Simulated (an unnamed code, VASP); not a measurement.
# What PBE and G₀W₀@PBE cost for InAlSb2

The system is a crystal of composition InAlSb2. A run at the G₀W₀@PBE level (4 atoms, 4×4×2 k mesh) needed 4.9 min in the unnamed code, on 2 threads of an Intel Xeon Platinum 8375C (Ice Lake).

Cell: 4 atoms, space group P-4m2, edges of 4.498, 4.498 and 6.359 Å, angles of 90°, 32.16 Å³ per atom. Single points, run with the unnamed code. Settings: no spin polarisation.

| Method | Basis | k mesh | Gap (eV) | Pressure (GPa) | Largest force (eV/Å) | Wall time | Hardware | Notes |
| --- | --- | --- | --- | --- | --- | --- | --- | --- |
| PBE | PAW, 420 eV | 4×4×4 | 0.46 | 1.4 | 0.074 | 4.0 s | 4 threads, Arm Neoverse N1 | also forces, stress and fields on a grid |
| r²SCAN | PAW, 500 eV | 6×6×4 | 0.95 | 0.0 | 0.000 | 8.8 s | 4 threads, Arm Neoverse V1 | also forces, stress, bands on a path and fields on a grid |
| HSE06 | PAW, 420 eV | 4×4×2 | 1.19 | −0.2 | 0.004 | 46 s | 4 threads, Arm Neoverse V1 | also forces, stress and bands on a path |
| HSE06 | PAW, 420 eV | 4×4×4 | 1.19 | −0.1 | 0.001 | 83 s | 4 threads, Arm Neoverse V1 | also forces, stress and bands on a path |
| PBE0 | PAW, 420 eV | 4×4×4 | 1.79 | −0.3 | 0.013 | 2.6 min | 2 threads, Arm Neoverse V1 | also forces, stress and bands on a path |
| G₀W₀@HSE06 | PAW, 420 eV | 4×4×2 | 1.39 | – | – | 8.6 min | 2 threads, Intel Xeon Platinum 8375C (Ice Lake) | 483 empty bands; screening to 140 eV; contour deformation |
| G₀W₀@LDA | PAW, 420 eV | 4×4×2 | 0.89 | – | – | 4.7 min | 2 threads, Intel Xeon Platinum 8375C (Ice Lake) | 483 empty bands; screening to 140 eV; contour deformation |
| G₀W₀@PBE | PAW, 420 eV | 4×4×2 | 1.01 | – | – | 4.9 min | 2 threads, Intel Xeon Platinum 8375C (Ice Lake) | 483 empty bands; screening to 140 eV; contour deformation |
| G₀W₀@PBE | PAW, 420 eV | 4×4×2 | 0.98 | – | – | 28 s | 1 × NVIDIA H100 + 2 threads, AMD EPYC 7R13 (Zen 3) | 705 empty bands; screening to 180 eV; contour deformation |

No ratio to PBE is drawn for the higher levels, since the runs differ in hardware and settings. The gap is 0.73 eV wider with HSE06 (4×4×4 mesh) than with PBE. The 1.39 eV of G₀W₀@HSE06 is a quasiparticle gap; its starting point has 1.19 eV.

Starting cell: 4 atoms, space group P-4m2, edges of 4.506, 4.506 and 6.349 Å, angles of 90°, 32.23 Å³ per atom. Relaxations of cell and atoms, computed with the unnamed code. Settings: no spin polarisation.

| Method | Basis | k mesh | Relaxed volume (Å³/atom) | Gap (eV) | Wall time | Hardware |
| --- | --- | --- | --- | --- | --- | --- |
| PBE | PAW, 420 eV | 6×6×4 | 33.10 | 0.27 | 26 s | 2 threads, Arm Neoverse V1 |
| r²SCAN | PAW, 500 eV | 6×6×4 | 32.16 | 0.95 | 95 s | 1 thread, Intel Xeon Platinum 8259CL (Cascade Lake) |
| PBE0 | PAW, 420 eV | 4×4×4 | 31.97 | 1.85 | 70 s | 1 × NVIDIA H100 + 2 threads, AMD EPYC 7R13 (Zen 3) |

No ratio to PBE is drawn for r²SCAN or PBE0, since the runs differ in hardware and settings.

The cell is the same as at the start just above. Single points with forces and stress, computed with VASP 6.6.1. Settings: no spin polarisation.

| Method | Basis | k mesh | Gap (eV) | Pressure (GPa) | Largest force (eV/Å) | Hardware |
| --- | --- | --- | --- | --- | --- | --- |
| PBE | PAW (Al, In_d, Sb), 520 eV | 4×4×4 | 0.45 | 1.4 | 0.076 | 1 MPI rank, Intel Xeon 6975P-C (Granite Rapids) |
| r²SCAN | PAW (Al, In_d, Sb), 550 eV | 6×6×4 | 0.93 | 0.0 | 0.011 | 1 MPI rank, AMD EPYC (Zen 5) |
| B3LYP | PAW (Al, In_d, Sb), 400 eV | 4×4×2 | 1.47 | 1.6 | 0.069 | 1 MPI rank, AMD EPYC (Zen 5) |

The G₀W₀@PBE (CPU) run was launched with `dft run input.yaml --threads 2 --pin off --max-ram 3686MiB --backend cpu --events-out ev --progress --plain --runs-dir out`.

Times are wall-clock times, each measured once on a shared host, where other jobs can slow it. Other jobs may have used the GPU too. The unnamed code was a development build of December 2026, and later builds may differ in speed. Gaps are read on the k mesh, which can miss the band edges. Results belong to these settings; their convergence is not shown here.
